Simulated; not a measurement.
# C3H5Cl2F: results and run times by method

C3H5Cl2F (SMILES FCC(Cl)CCl) has 11 atoms, and is taken here as neutral and with spin multiplicity 1. A run at the CCSD(T)/def2-SVP level (117 basis functions) finished in 17 s, on 2 threads of an Arm Neoverse V1.

Neighbour distances: C–Cl 1.80 to 1.81 Å, C–F 1.38 Å, C–C 1.52 Å, C–H 1.10 Å. Single points, run with an electronic-structure code. Hardware for each run: 2 threads of an Arm Neoverse V1.
- MP2 (def2-TZVPP, 278 functions; 14 frozen orbitals): 9.3 s; energy −1136.20124 hartree, correlation energy −1.14022 hartree
- CCSD(T) (def2-SVP, 117 functions; 14 frozen orbitals): 17 s; energy −1135.44278 hartree, correlation energy −0.95418 hartree

No ratio is drawn from the two times, since the runs differ in settings.

Another geometry was used too. Neighbour distances: C–Cl 1.78 Å, C–F 1.37 Å, C–C 1.52 to 1.53 Å, C–H 1.09 Å. Single point, computed with an electronic-structure code. Settings: def2-SVP (117 functions); no search from other starts. r²SCAN-D4 took 2.5 s on 2 threads of an Arm Neoverse V1. Result: energy −1136.94226 hartree.

The CCSD(T)/def2-SVP run was launched with `dft run input.yaml --threads 2 --pin off --max-ram 4350MiB --events-out events.jsonl --progress --plain --runs-dir runs`.

Times are wall-clock times, each measured once on a shared host, where other jobs can slow it. The program was a development build of December 2026, and later builds may differ in speed. Unless noted, its times include a search for a lower state from other starts. The results hold for the settings shown, and need not be converged.
